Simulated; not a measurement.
# How long does r²SCAN take for CH2MgOSi?

CH2MgOSi has 6 atoms, and is taken here as neutral and with spin multiplicity 1. A run at the r²SCAN-D4/def2-SVP level (74 basis functions) finished in 1.4 s, on 2 threads of an Arm Neoverse V1. Every run below took under ten seconds.

Neighbour distances include: Mg–Si 2.85 Å, Si–O 1.65 Å, Si–C 1.84 Å, Mg–O 1.90 Å. Single points, run with an electronic-structure code. Hardware for each run: 2 threads of an Arm Neoverse V1.

| Method | Basis | Energy (hartree) | Wall time | Notes |
| --- | --- | --- | --- | --- |
| r²SCAN-D4 | def2-SVP (74 functions) | −603.65013 | 1.4 s | no search from other starts |
| HF | STO-3G (30 functions) | −595.04270 | 0.12 s |  |

No cost ratio is given, since the runs differ in settings.

The r²SCAN-D4/def2-SVP run was launched with `dft run input.yaml --threads 2 --pin off --max-ram 4350MiB --events-out events.jsonl --progress --plain --runs-dir runs`.

Each time is the wall time of a single run on a host shared with other jobs, which makes it rough. The times of the program are those of a development build of December 2026. Unless noted, its times include a search for a lower state from other starts. The results hold for the settings shown, and need not be converged.
